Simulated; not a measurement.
# The cost of calculations on NaAl15N15

The system is a supercell of composition NaAl15N15 with a charge of +1 per cell. A run at the HSE06 level (31 atoms, 1×1×1 shifted k mesh) took 4.0 s, on one NVIDIA H100 GPU and 2 threads of an AMD EPYC 7R13 (Zen 3), building on an earlier run.

Cell: 31 atoms, edges of 6.260, 6.260 and 10.035 Å, angles of 90°, 90° and 120°, 10.98 Å³ per atom. Single points with forces, run with an electronic-structure code. Settings: a 1×1×1 shifted k mesh; no spin polarisation. Hardware for each run: one NVIDIA H100 GPU and 2 threads of an AMD EPYC 7R13 (Zen 3).

| Method | Basis | Gap (eV) | Largest force (eV/Å) | Wall time | Notes |
| --- | --- | --- | --- | --- | --- |
| LDA | PAW (an earlier set), 420 eV | 2.21 | 0.244 | 4.6 s |  |
| PBE | PAW (an earlier set), 550 eV | 2.25 | 0.017 | 3.6 s |  |
| r²SCAN | PAW (an earlier set), 500 eV | 2.60 | 0.169 | 4.8 s |  |
| HSE06 | PAW (an earlier set), 420 eV | 3.37 | 0.196 | 4.0 s | started from an earlier run; also populations and analysis of states |

No ratio to PBE is drawn for r²SCAN or HSE06, since the runs differ in settings. The gap is 1.16 eV wider with HSE06 than with LDA.

Each time is the wall time of a single run on a host shared with other jobs, which makes it rough. Other jobs may have used the GPU too. The times of the program are those of a development build of December 2026. Gaps lie between the cell's highest filled and lowest empty level on the k mesh. The 1×1×1 mesh is coarse, and a denser one would cost more. Results belong to these settings; their convergence is not shown here.
